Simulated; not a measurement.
# What PBE and MP2 cost for TiHOCl2

TiHOCl2 has 5 atoms, and is taken here as neutral and with spin multiplicity 2. A run at the MP2/def2-SVP level (86 basis functions) finished in 8.7 s, on 1 thread of an Arm Neoverse V2. Every run below took under a minute.

Neighbour distances: Ti–Cl 2.22 Å, Ti–O 1.75 Å, O–H 0.96 Å. Single points, computed with an electronic-structure code. Settings: def2-SVP (86 functions); unrestricted. Each run used 1 thread of an Arm Neoverse V2.
- PBE: 9.3 s; energy −1844.74701 hartree
- HF: 8.7 s; energy −1842.61805 hartree
- B3LYP: 11 s; energy −1845.46507 hartree
- MP2 (16 frozen orbitals): 8.7 s; energy −1843.30338 hartree, correlation energy −0.68533 hartree

No ratio to PBE is drawn for B3LYP or MP2, because of searches for a lower state.

The MP2 run was launched with `dft run run.yaml --threads 1 --pin off --max-ram 3480MiB --events-out events.jsonl --progress --plain --runs-dir runs`.

Each time is the wall time of a single run on a shared host, where other jobs can slow it. The times of the program are those of a development build of December 2026. Unless noted, its times include a search for a lower state from other starts. The results hold for the settings shown, and need not be converged.
